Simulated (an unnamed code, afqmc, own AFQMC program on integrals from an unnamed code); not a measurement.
# AlBH2: results and run times by method

AlBH2 has 4 atoms, and is taken here as neutral and with spin multiplicity 1. A run at the CCSDT(Q)/cc-pVTZ level (92 basis functions) needed 2.2 min in the unnamed code, on 1 thread of an Arm Neoverse N1.

Neighbour distances: Al–B 2.05 Å, Al–H 1.60 Å, B–H 1.20 Å. The geometry need not be a minimum. Single points, computed with the unnamed code.

| Method | Basis | Energy (hartree) | Correlation energy (hartree) | Wall time | Hardware | Notes |
| --- | --- | --- | --- | --- | --- | --- |
| PBE | cc-pVTZ (92 functions) | −268.16323 | – | 23 s | 1 thread, Arm Neoverse N1 | unrestricted |
| r²SCAN | cc-pVTZ (92 functions) | −268.30255 | – | 51 s | 1 thread, Arm Neoverse N1 | unrestricted |
| HF | cc-pVTZ (92 functions) | −267.65273 | – | 9.5 s | 1 thread, Arm Neoverse N1 | unrestricted |
| B3LYP | cc-pVTZ (92 functions) | −268.37589 | – | 24 s | 1 thread, Arm Neoverse N1 | unrestricted |
| PBE0 | cc-pVTZ (92 functions) | −268.19083 | – | 18 s | 1 thread, Arm Neoverse N1 | unrestricted |
| ωB97M-V | cc-pVTZ (92 functions) | −268.30116 | – | 52 s | 1 thread, Arm Neoverse N1 | unrestricted |
| B2PLYP | cc-pVTZ (92 functions) | −268.19538 | – | 29 s | 1 thread, Arm Neoverse N1 | 6 frozen orbitals; unrestricted |
| MP2 | 6-31G (26 functions) | −267.65942 | −0.08712 | 0.18 s | 1 thread, Intel Xeon Platinum 8581C (Emerald Rapids) | 6 frozen orbitals |
| RPA@PBE | cc-pVTZ (92 functions) | −267.95818 | −0.33468 | 29 s | 1 thread, Arm Neoverse N1 | 6 frozen orbitals; unrestricted |
| MRCISD+Q(2,2) | 6-31G (26 functions) | −267.69805 | – | 0.45 s | 1 thread, Arm Neoverse V1 | frozen core |
| CCSD(T) | cc-pVTZ (92 functions) | −267.83658 | −0.20829 | 3.2 s | 1 thread, Arm Neoverse N1 | 6 frozen orbitals |
| CCSD(T) | def2-QZVPP (187 functions) | −267.84893 | −0.21569 | 21 s | 1 thread, Arm Neoverse V2 | 6 frozen orbitals |
| CCSDT | 6-31++G** (54 functions) | −267.77833 | −0.17776 | 9.0 s | 1 thread, Arm Neoverse N1 | 6 frozen orbitals; no search from other starts |
| CCSDT(Q) | cc-pVTZ (92 functions) | −267.83886 | −0.21058 | 2.2 min | 1 thread, Arm Neoverse N1 | 6 frozen orbitals |
| CCSDTQ | 6-31G (26 functions) | −267.69911 | −0.12681 | 9.5 s | 1 thread, Arm Neoverse V1 | 6 frozen orbitals |
| full CI | STO-3G (16 functions) | −264.43678 | – | 0.78 s | 1 thread, Arm Neoverse N1 | 6 frozen orbitals |

On like hardware and at like settings, CCSDT(Q)/cc-pVTZ took about 41 times as long as CCSD(T)/cc-pVTZ. No ratio to CCSD(T)/cc-pVTZ is drawn for CCSDT/6-31++G**, CCSDTQ/6-31G or full CI/STO-3G, since the runs differ in hardware or settings. ⟨S²⟩ of the unrestricted determinant reaches 0.88, against 0.00 for a pure spin state. CCSDT(Q)/cc-pVTZ lies 2.28 millihartree below CCSD(T)/cc-pVTZ.

Another geometry was used too. Neighbour distances: Al–B 1.91 Å, Al–H 1.57 Å, B–H 1.18 Å. Single point, run with afqmc (an in-house AFQMC program). Settings: 6-31G (26 functions); 8 correlated electrons; integrals made beforehand. AFQMC/HF (phaseless, with the HF trial state; statistical error 0.81 millihartree) on one NVIDIA H100 GPU and 2 threads of an AMD EPYC 7R13 (Zen 3). Result: energy −267.67930 hartree.

The geometry is the same as just above. Single points, run with the unnamed code.

| Method | Basis | Energy (hartree) | Correlation energy (hartree) | Wall time | Hardware | Notes |
| --- | --- | --- | --- | --- | --- | --- |
| PBE | cc-pVTZ (92 functions) | −268.16891 | – | 7.5 s | 1 thread, AMD EPYC 7R13 (Zen 3) | unrestricted |
| CCSD(T) | def2-TZVPP (101 functions) | −267.81938 | −0.20054 | 1.2 s | 1 × NVIDIA H100 + 1 thread, AMD EPYC 7R13 (Zen 3) | 6 frozen orbitals |
| full CI | 6-31G (26 functions) | −267.68393 | – | 2.9 s | 1 × NVIDIA H100 + 1 thread, AMD EPYC 7R13 (Zen 3) | 6 frozen orbitals |

No ratio to PBE/cc-pVTZ is drawn for CCSD(T)/def2-TZVPP or full CI/6-31G, since the runs differ in hardware and settings. ⟨S²⟩ of the unrestricted determinant reaches 1.01, against 0.00 for a pure spin state.

The CCSDT(Q)/cc-pVTZ run was launched with `dft run in.yaml --threads 1 --pin off --events-out ev --progress --plain --max-ram 2393MiB`.

Each time is the wall time of a single run on a shared host, where other jobs can slow it. Other jobs may have used the GPU too. The unnamed code was a development build of December 2026, and later builds may differ in speed. Unless noted, its times include a search for a lower state from other starts. The results hold for the settings shown, and need not be converged.
